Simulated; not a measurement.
# Al3BN4: results and run times by method

The system is a periodic cell of composition Al3BN4. A run at the HSE06 level (96 atoms, 1×1×1 shifted k mesh) needed 31 s, on one NVIDIA H100 GPU and 2 threads of an AMD EPYC 7R13 (Zen 3). Every run below took under a minute.

Cell: 96 atoms, space group P1, edges of 8.953, 10.318 and 9.578 Å, angles of 90°, 9.22 Å³ per atom. Single point with forces, populations and analysis of states, computed with an electronic-structure code. Settings: plane waves to 420 eV with PAW; a 1×1×1 shifted k mesh; no spin polarisation; symmetry off. HSE06 took 31 s on one NVIDIA H100 GPU and 2 threads of an AMD EPYC 7R13 (Zen 3). Result: gap 6.00 eV, largest force 0.216 eV/Å.

Starting cell: 96 atoms, space group P1, edges of 8.912, 10.290 and 9.577 Å, angles of 90°, 9.15 Å³ per atom. Relaxation of the atoms and part of the cell, run with an electronic-structure code. Further output: populations and fields on a grid. Settings: plane waves to 420 eV with PAW; a 1×1×1 shifted k mesh; no spin polarisation; symmetry off. PBEsol took 17 s on one NVIDIA H100 GPU and 2 threads of an AMD EPYC 7R13 (Zen 3). Result: relaxed volume 9.22 Å³/atom, gap 4.56 eV.

The HSE06 run was launched with `dft run in.yaml --threads 2 --pin off --max-ram 20900MiB --runs-dir r --events-out ev --progress --plain --backend cuda --devices 0, --max-vram 18GiB`.

Each time is the wall time of a single run on a host shared with other jobs, which makes it rough. Other jobs may have used the GPU too. The times of the program are those of a development build of December 2026. Gaps are read on the k mesh, which can miss the band edges. The 1×1×1 mesh is coarse, and a denser one would cost more. The results hold for the settings shown, and need not be converged.
